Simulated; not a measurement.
CH4AlO at 2 levels of theory: results, times and hardware

CH4AlO has 7 atoms, and is taken here with a charge of −1 and with spin multiplicity 1. A run at the r²SCAN-D4/def2-SVPD level (99 basis functions) took 1.7 s, on 1 thread of an Arm Neoverse V2.

Neighbour distances include: Al–O 2.02 Å, Al–C 2.04 Å, C–O 1.26 Å, Al–H 1.61 to 1.62 Å. Single points, run with an electronic-structure code. Each run used 1 thread of an Arm Neoverse V2.

Method     Basis                     Energy (hartree)  Wall time  Notes
r²SCAN-D4  def2-SVPD (99 functions)  −357.88323        1.7 s      no search from other starts
HF         STO-3G (23 functions)     −352.35385        0.08 s

No ratio is drawn from the two times, since the runs differ in settings.

The r²SCAN-D4/def2-SVPD run was launched with:
    dft run input.yaml --threads 1 --pin off --max-ram 2610MiB --events-out events.jsonl --progress --plain --runs-dir runs

Times are wall-clock times, each measured once on a host shared with other jobs, which makes it rough. The program was a development build of December 2026, and later builds may differ in speed. Unless noted, its times include a search for a lower state from other starts. Results belong to these settings; their convergence is not shown here.
